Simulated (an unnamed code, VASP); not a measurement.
# PtSe: results and run times by method

The system is a crystal of composition PtSe. A relaxation of cell and atoms at the B3LYP level (2 atoms, 4×4×4 k mesh) took 60 s in the unnamed code, on one NVIDIA H100 GPU and 2 threads of an AMD EPYC 7R13 (Zen 3).

Starting cell: 2 atoms, space group F-43m, edges of 4.296 Å, angles of 60°, 28.02 Å³ per atom. Relaxations of cell and atoms, computed with the unnamed code. Settings: no spin polarisation.

| Method | Basis | k mesh | Relaxed volume (Å³/atom) | Gap (eV) | Wall time | Hardware | Notes |
| --- | --- | --- | --- | --- | --- | --- | --- |
| r²SCAN | PAW, 500 eV | 8×8×8 | 22.46 | none | 22 s | 2 threads, Arm Neoverse V2 |  |
| HF | PAW, 420 eV | 4×4×4 | 23.32 | none | 69 s | 1 × NVIDIA H100 + 2 threads, AMD EPYC 7R13 (Zen 3) |  |
| B3LYP | PAW, 420 eV | 4×4×4 | 23.56 | none | 60 s | 1 × NVIDIA H100 + 2 threads, AMD EPYC 7R13 (Zen 3) |  |
| HSE06 | PAW, 420 eV | 4×4×4 | 22.25 | none | 42 s | 1 × NVIDIA H100 + 2 threads, AMD EPYC 7R13 (Zen 3) | also fields on a grid |
| PBE0 | PAW, 420 eV | 4×4×4 | 22.23 | none | 54 s | 2 threads, Arm Neoverse V2 | also fields on a grid |

No ratio to r²SCAN is drawn for B3LYP, HSE06 or PBE0, since the runs differ in hardware or settings.

The cell is the same as at the start above. Single points, run with VASP 6.6.1. Settings: plane waves to 520 eV with PAW (Pt, Se).

| Method | k mesh | Gap (eV) | Pressure (GPa) | Net moment (μB) | Hardware | Notes |
| --- | --- | --- | --- | --- | --- | --- |
| PBE+U | 5×5×5 | none | −11.9 | 0.09 | 1 MPI rank, Intel Xeon 6975P-C (Granite Rapids) | U = 4 eV on Pt; spin-polarised; also populations |
| r²SCAN+U | 5×5×5 | none | −13.7 | 0.90 | 1 MPI rank, Intel Xeon 6975P-C (Granite Rapids) | U = 4 eV on Pt; spin-polarised; also populations |
| HF | 4×4×4 | none | −12.4 | – | 1 MPI rank, AMD EPYC 9R45 (Zen 5) | no spin polarisation |
| B3LYP | 4×4×4 | none | −9.6 | – | 1 MPI rank, AMD EPYC 9R45 (Zen 5) | no spin polarisation; also fields on a grid |

Each step of the B3LYP (VASP) run was launched with `mpirun -np 1 vasp_std > vasp.out`.

Times are wall-clock times, each measured once on a shared host, where other jobs can slow it. Other jobs may have used the GPU too. The unnamed code was a development build of December 2026, and later builds may differ in speed. The results hold for the settings shown, and need not be converged.
